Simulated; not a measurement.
# The cost of calculations on CH5Al2

CH5Al2 has 8 atoms, and is taken here as neutral and with spin multiplicity 2. A run at the B3LYP-D4/def2-TZVPP level (185 basis functions) finished in 5.5 s, on 2 threads of an Arm Neoverse V2. Every run below took under a minute.

Neighbour distances: Al–Al 2.61 Å, Al–C 2.00 Å, Al–H 1.72 to 1.87 Å, C–H 1.09 to 1.10 Å. Single points, run with an electronic-structure code. Settings: def2-TZVPP (185 functions); unrestricted. Hardware for each run: 2 threads of an Arm Neoverse V2.

| Method | Energy (hartree) | Wall time |
| --- | --- | --- |
| PBE-D4 | −525.61772 | 4.3 s |
| r²SCAN-D4 | −525.86439 | 11 s |
| B3LYP-D4 | −526.00575 | 5.5 s |
| PBE0-D4 | −525.66972 | 6.5 s |
| ωB97M-V | −525.87446 | 17 s |

No ratio to PBE-D4 is drawn for the higher levels, because of searches for a lower state.

The B3LYP-D4 run was launched with `dft run in.yaml --threads 2 --pin off --events-out ev --progress --plain --max-ram 4352MiB`.

Times are wall-clock times, each measured once on a host shared with other jobs, which makes it rough. The program was a development build of December 2026, and later builds may differ in speed. Unless noted, its times include a search for a lower state from other starts. The results hold for the settings shown, and need not be converged.
